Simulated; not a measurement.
# What PBE and CCSD(T) cost for BGeH3Cl2

BGeH3Cl2 has 7 atoms, and is taken here with a charge of +1 and with spin multiplicity 2. A run at the CCSD(T)/def2-SVP level (97 basis functions) took 57 s, on 1 thread of an Intel Xeon Platinum 8259CL (Cascade Lake). Every run below took under a minute.

Neighbour distances: B–Ge 2.40 Å, B–Cl 1.69 Å, Ge–H 1.53 Å. Single points, run with an electronic-structure code. Settings: def2-SVP (97 functions); unrestricted. Each run used 1 thread of an Intel Xeon Platinum 8259CL (Cascade Lake).
- PBE: 5.7 s; energy −3022.47347 hartree
- HF: 5.7 s; energy −3019.96625 hartree
- B3LYP: 9.3 s; energy −3023.28417 hartree
- ωB97M-V: 32 s; energy −3023.02701 hartree
- MP2 (20 frozen orbitals): 5.7 s; energy −3020.53518 hartree, correlation energy −0.56893 hartree
- CCSD(T) (20 frozen orbitals): 57 s; energy −3020.59200 hartree, correlation energy −0.62575 hartree

No ratio to PBE is drawn for the higher levels, because of different settings or searches for a lower state. MP2 gives 91 % of the correlation energy of CCSD(T).

The CCSD(T) run was launched with `dft run molecule.yaml --threads 1 --pin off --max-ram 3480MiB --events-out events.jsonl --progress --plain --runs-dir runs`.

Times are wall-clock times, each measured once on a host shared with other jobs, which makes it rough. The times of the program are those of a development build of December 2026. Unless noted, its times include a search for a lower state from other starts. The results hold for the settings shown, and need not be converged.
